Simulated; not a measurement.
# What ωB97X-V and PBE0 cost for NaH2

NaH2 has 3 atoms, and is taken here as neutral and with spin multiplicity 2. A run at the PBE0-D4/aug-cc-pVTZ level (96 basis functions) needed 2.6 s, on 1 thread of an Arm Neoverse V1. Every run below took under ten seconds.

Neighbour distances: Na–H 1.58 Å. No bond of normal length joins NaH and H, which come within 1.66 Å. Single point with forces, computed with an electronic-structure code. Settings: aug-cc-pVTZ (96 functions); unrestricted. PBE0-D4 took 2.6 s on 1 thread of an Arm Neoverse V1. Result: energy −163.24986 hartree, dipole 6.23 D.

Another geometry was used too. Neighbour distances: Na–H 1.79 Å. No bond of normal length joins NaH and H, which come within 1.50 Å. Single point with forces, run with an electronic-structure code. Settings: def2-SVPD (34 functions); unrestricted. ωB97X-V took 5.3 s on 1 thread of an Arm Neoverse V1. Result: energy −163.26211 hartree, dipole 6.71 D.

The PBE0-D4/aug-cc-pVTZ run was launched with `dft run input.yaml --threads 1 --pin off --max-ram 2560MiB --backend cpu --events-out ev --progress --plain --runs-dir out`.

Times are wall-clock times, each measured once on a shared host, where other jobs can slow it. The times of the program are those of a development build of December 2026. Unless noted, its times include a search for a lower state from other starts. The results hold for the settings shown, and need not be converged.
